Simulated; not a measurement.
# Zr32PO62: results and run times by method

The system is a supercell of composition Zr32PO62. A run at the HSE06 level (95 atoms, 1×1×1 shifted k mesh) needed 63 s, on one NVIDIA GB200 GPU and 8 threads of an Arm Neoverse V2. Every run below took under five minutes.

Cell: 95 atoms, edges of 10.256, 10.423 and 10.590 Å, angles of 90°, 99.6° and 90°, 11.75 Å³ per atom. Single point with forces, populations and analysis of states, computed with an electronic-structure code. Settings: plane waves to 420 eV with PAW; a 1×1×1 shifted k mesh; spin-polarised; symmetry off. HSE06 took 63 s on one NVIDIA GB200 GPU and 8 threads of an Arm Neoverse V2. Result: gap 1.42 eV, largest force 0.241 eV/Å, net moment 1.00 μB.

Starting cell: 95 atoms, edges of 10.256, 10.423 and 10.590 Å, angles of 90°, 99.6° and 90°, 11.75 Å³ per atom. Its atoms' positions may differ from those above. Relaxation of the atoms, run with an electronic-structure code. Further output: populations. Settings: plane waves to 420 eV with PAW; a 1×1×1 shifted k mesh; spin-polarised; symmetry off. PBEsol took 11 s on one NVIDIA GB200 GPU and 8 threads of an Arm Neoverse V2. Result: gap 0.58 eV, net moment 1.00 μB.

The HSE06 run was launched with `dft run in.yaml --threads 8 --pin off --max-ram 118750MiB --runs-dir r --events-out ev --progress --plain --backend cuda --devices 0, --max-vram 170GiB`.

Each time is the wall time of a single run on a shared host, where other jobs can slow it. Other jobs may have used the GPU too. The program was a development build of December 2026, and later builds may differ in speed. With spin, its times can include a search for a lower state. Gaps lie between the cell's highest filled and lowest empty level on the k mesh. The results hold for the settings shown, and need not be converged.
